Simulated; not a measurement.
# GaSi2NH6Cl2 at 2 levels of theory: results, times and hardware

GaSi2NH6Cl2 has 12 atoms, and is taken here as neutral and with spin multiplicity 1. A run at the r²SCAN-D4/def2-SVP level (148 basis functions) finished in 4.8 s, on 2 threads of an Arm Neoverse V1. Every run below took under ten seconds.

Neighbour distances include: Ga–Cl 2.10 to 2.12 Å, Ga–Si 2.53 Å, Si–N 1.70 to 1.77 Å, Ga–H 1.57 Å. Single points, run with an electronic-structure code. Each one ran with 2 threads of an Arm Neoverse V1.
- r²SCAN-D4 (def2-SVP, 148 functions; no search from other starts): 4.8 s; energy −3481.81051 hartree, HOMO–LUMO gap 2.67 eV
- HF (STO-3G, 65 functions): 0.62 s; energy −3438.65739 hartree

No cost ratio is given, since the runs differ in settings.

The r²SCAN-D4/def2-SVP run was launched with `dft run input.yaml --threads 2 --pin off --max-ram 6090MiB --events-out events.jsonl --progress --plain --runs-dir runs`.

Times are wall-clock times, each measured once on a host shared with other jobs, which makes it rough. The times of the program are those of a development build of December 2026. Unless noted, its times include a search for a lower state from other starts. Results belong to these settings; their convergence is not shown here.
